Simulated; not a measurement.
# Timings for C2H4Cl2Sn: LDA, CCSD(T) and more

C2H4Cl2Sn (SMILES C=[CH][SnH]([Cl])[Cl]) has 9 atoms, and is taken here as neutral and with spin multiplicity 1. A run at the CCSD(T)/def2-TZVPP level (252 basis functions) took 3.4 min, on 4 threads of an Arm Neoverse V2. Every run below took under five minutes.

Neighbour distances include: Sn–Cl 2.32 Å, Sn–C 2.11 Å, C–C 1.33 Å, Sn–H 1.70 Å. Single points, run with an electronic-structure code. Settings: core potential. Each one ran with 4 threads of an Arm Neoverse V2.

| Method | Basis | Energy (hartree) | Correlation energy (hartree) | HOMO–LUMO gap (eV) | Dipole (D) | Wall time | Notes |
| --- | --- | --- | --- | --- | --- | --- | --- |
| LDA | def2-TZVPP (252 functions) | −1209.38021 | – | 4.90 | – | 1.2 s |  |
| BLYP-D4 | def2-TZVPP (252 functions) | −1213.35476 | – | 5.02 | – | 2.1 s |  |
| B97M-V | def2-TZVPP (252 functions) | −1213.20698 | – | 5.74 | – | 9.5 s |  |
| r²SCAN-D4 | def2-TZVPP (252 functions) | −1213.41123 | – | 5.58 | 3.33 | 4.6 s | also forces |
| BHLYP-D4 | def2-TZVPP (252 functions) | −1213.33053 | – | 9.36 | – | 3.4 s |  |
| HSE06-D4 | def2-TZVPP (252 functions) | −1213.02743 | – | 6.53 | – | 3.6 s |  |
| PBE0-D4 | def2-TZVPP (252 functions) | −1213.04957 | – | 7.31 | – | 3.2 s |  |
| B2PLYP | def2-TZVPP (252 functions) | −1212.89525 | – | – | – | 6.0 s | 16 frozen orbitals |
| MP2 | def2-QZVPP (456 functions) | −1211.86290 | −1.29222 | – | – | 18 s | 16 frozen orbitals |
| RPA@PBE | def2-TZVPP (252 functions) | −1212.08114 | −1.60740 | – | – | 5.5 s | 16 frozen orbitals |
| CCSD(T) | def2-TZVPP (252 functions) | −1211.64581 | −1.10663 | – | – | 3.4 min | 16 frozen orbitals |

At the same numerical settings on the same kind of machine, B2PLYP/def2-TZVPP took about 4.8 times as long as LDA/def2-TZVPP, RPA@PBE/def2-TZVPP about 4.4 times and CCSD(T)/def2-TZVPP about 160 times. No ratio to LDA/def2-TZVPP is drawn for r²SCAN-D4/def2-TZVPP or MP2/def2-QZVPP, since the runs differ in settings.

The CCSD(T)/def2-TZVPP run was launched with `dft run in.yaml --threads 4 --pin off --events-out ev --progress --plain --max-ram 10444MiB`.

Times are wall-clock times, each measured once on a shared host, where other jobs can slow it. The times of the program are those of a development build of December 2026. Unless noted, its times include a search for a lower state from other starts. The results hold for the settings shown, and need not be converged.
